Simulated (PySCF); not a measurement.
# How long does PBE0 take for C5H6N4Se?

C5H6N4Se has 16 atoms, and is taken here as neutral and with spin multiplicity 1. An NMR calculation at the PBE0/pcSseg-1 level (224 basis functions) needed 59 s in PySCF, on 1 thread of an Arm Neoverse V2. Every run below took under five minutes.

Neighbour distances include: N–Se 1.83 to 2.34 Å, N–N 1.33 Å, C–N 1.29 to 1.34 Å, C–C 1.38 to 1.43 Å. NMR calculations, computed with PySCF 2.14.0 (with in-house routines). Settings: density fitting. Each run used 1 thread of an Arm Neoverse V2.

| Method | Basis | Mean C shielding (ppm) | Mean H shielding (ppm) | HOMO–LUMO gap (eV) | Wall time | Notes |
| --- | --- | --- | --- | --- | --- | --- |
| BHandHLYP | def2-SVP (188 functions) | 62.5 | 23.05 | 7.45 | 42 s | continuum solvent, methanol |
| PBE0 | pcSseg-1 (224 functions) | 49.2 | 22.65 | 5.57 | 59 s | also field gradients |

No ratio is drawn from the two times, since the runs differ in settings.

Each time is the wall time of a single run on a host shared with other jobs, which makes it rough. The results hold for the settings shown, and need not be converged.
